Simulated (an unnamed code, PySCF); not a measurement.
# C5H8OSi at 5 levels of theory: results, times and hardware

C5H8OSi (SMILES C[SiH2]c1ccco1) has 15 atoms, and is taken here as neutral and with spin multiplicity 1. A run at the CCSD(T)/def2-SVP level (142 basis functions) finished in 6.6 s in the unnamed code, on 4 threads of an AMD EPYC 9R45 (Zen 5).

Neighbour distances include: Si–C 1.88 to 1.90 Å, C–O 1.34 to 1.36 Å, C–C 1.36 to 1.41 Å, Si–H 1.47 Å. TDDFT calculations with polarisability, run with PySCF 2.14.0 (with in-house routines). Settings: def2-SVPD (211 functions); density fitting.
- BP86 (6 singlets and 2 triplets; Tamm–Dancoff): lowest singlet excitation 5.68 eV, HOMO–LUMO gap 4.54 eV
- PBE0 (6 singlets and 2 triplets): lowest singlet excitation 5.81 eV, HOMO–LUMO gap 6.42 eV

Another geometry was used too. Neighbour distances include: Si–C 1.87 to 1.88 Å, C–O 1.35 to 1.38 Å, C–C 1.37 to 1.43 Å, Si–H 1.49 Å. Single points, run with the unnamed code. Hardware for each run: 4 threads of an AMD EPYC 9R45 (Zen 5).
- MP2 (def2-TZVPP, 340 functions; 11 frozen orbitals): 3.3 s; energy −559.05465 hartree, correlation energy −1.16696 hartree
- CCSD(T) (def2-SVP, 142 functions; 11 frozen orbitals): 6.6 s; energy −558.52427 hartree, correlation energy −1.04305 hartree

No ratio is drawn from the two times, since the runs differ in settings.

Neighbour distances include: Si–C 1.88 to 1.90 Å, C–O 1.34 to 1.36 Å, C–C 1.36 to 1.41 Å, Si–H 1.47 Å. Single point, run with the unnamed code. Settings: def2-SVP (142 functions); no search from other starts. r²SCAN-D4 took 0.58 s on 4 threads of an AMD EPYC 9R45 (Zen 5). Result: energy −559.57605 hartree.

The CCSD(T)/def2-SVP run was launched with `dft run input.yaml --threads 4 --pin off --max-ram 7830MiB --events-out events.jsonl --progress --plain --runs-dir runs`.

Times are wall-clock times, each measured once on a shared host, where other jobs can slow it. The times of the unnamed code are those of a development build of December 2026. Unless noted, its times include a search for a lower state from other starts. The results hold for the settings shown, and need not be converged.
